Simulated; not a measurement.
# Timings for C2H8BeSi: HF and r²SCAN

C2H8BeSi (SMILES [BeH][SiH](C)C) has 12 atoms, and is taken here as neutral and with spin multiplicity 1. A run at the r²SCAN-D4/def2-SVP level (95 basis functions) finished in 1.8 s, on 2 threads of an Arm Neoverse V1. Every run below took under ten seconds.

Neighbour distances include: Si–C 1.92 Å, Be–Si 2.18 Å, Si–H 1.49 Å, C–H 1.09 Å. Single points, run with an electronic-structure code. Each run used 2 threads of an Arm Neoverse V1.
- r²SCAN-D4 (def2-SVP, 95 functions; no search from other starts): 1.8 s; energy −384.98042 hartree
- HF (STO-3G, 32 functions): 0.12 s; energy −379.52371 hartree

No cost ratio is given, since the runs differ in settings.

The r²SCAN-D4/def2-SVP run was launched with `dft run input.yaml --threads 2 --pin off --max-ram 4350MiB --events-out events.jsonl --progress --plain --runs-dir runs`.

Times are wall-clock times, each measured once on a host shared with other jobs, which makes it rough. The times of the program are those of a development build of December 2026. Unless noted, its times include a search for a lower state from other starts. The results hold for the settings shown, and need not be converged.
